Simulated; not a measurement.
# What LDA and CCSD(T) cost for AlBGeH4O

AlBGeH4O has 8 atoms, and is taken here as neutral and with spin multiplicity 1. A run at the CCSD(T)/def2-TZVPP level (208 basis functions) needed 37 s, on 2 threads of an AMD EPYC 9R45 (Zen 5). Every run below took under a minute.

Neighbour distances include: Al–Ge 2.73 Å, Ge–O 1.83 Å, B–Ge 2.08 Å, Al–O 1.72 Å. Single points, run with an electronic-structure code. Hardware for each run: 2 threads of an AMD EPYC 9R45 (Zen 5).

| Method | Basis | Energy (hartree) | Correlation energy (hartree) | HOMO–LUMO gap (eV) | Dipole (D) | Wall time | Notes |
| --- | --- | --- | --- | --- | --- | --- | --- |
| LDA | def2-TZVPP (208 functions) | −2416.89441 | – | 1.57 | – | 0.75 s |  |
| BLYP-D4 | def2-TZVPP (208 functions) | −2421.99642 | – | 1.78 | – | 1.2 s |  |
| B97M-V | def2-TZVPP (208 functions) | −2421.50103 | – | 2.09 | – | 3.6 s |  |
| r²SCAN-D4 | def2-TZVPP (208 functions) | −2421.86293 | – | 2.13 | 1.67 | 2.5 s | also forces |
| HSE06-D4 | def2-TZVPP (208 functions) | −2421.44941 | – | 2.88 | – | 1.8 s |  |
| LC-ωPBE | def2-TZVPP (208 functions) | −2421.52560 | – | 8.48 | – | 1.5 s |  |
| PBE0-D4 | def2-TZVPP (208 functions) | −2421.46075 | – | 3.65 | – | 1.6 s |  |
| PBE-QIDH | def2-TZVPP (208 functions) | −2421.02610 | – | – | – | 3.1 s | 16 frozen orbitals |
| MP2 | def2-QZVPP (393 functions) | −2420.21432 | −0.95224 | – | – | 12 s | 16 frozen orbitals |
| RPA@PBE | def2-TZVPP (208 functions) | −2420.23253 | −1.09302 | – | – | 3.1 s | 16 frozen orbitals |
| CCSD(T) | def2-TZVPP (208 functions) | −2419.92228 | −0.71399 | – | – | 37 s | 16 frozen orbitals |

At the same numerical settings on the same kind of machine, PBE-QIDH/def2-TZVPP took about 2.6 times as long as BLYP-D4/def2-TZVPP, RPA@PBE/def2-TZVPP about 2.6 times and CCSD(T)/def2-TZVPP about 31 times. No ratio to BLYP-D4/def2-TZVPP is drawn for r²SCAN-D4/def2-TZVPP or MP2/def2-QZVPP, since the runs differ in settings.

The CCSD(T)/def2-TZVPP run was launched with `dft run in.yaml --threads 2 --pin off --events-out ev --progress --plain --max-ram 4352MiB`.

Times are wall-clock times, each measured once on a host shared with other jobs, which makes it rough. The times of the program are those of a development build of December 2026. Unless noted, its times include a search for a lower state from other starts. Results belong to these settings; their convergence is not shown here.
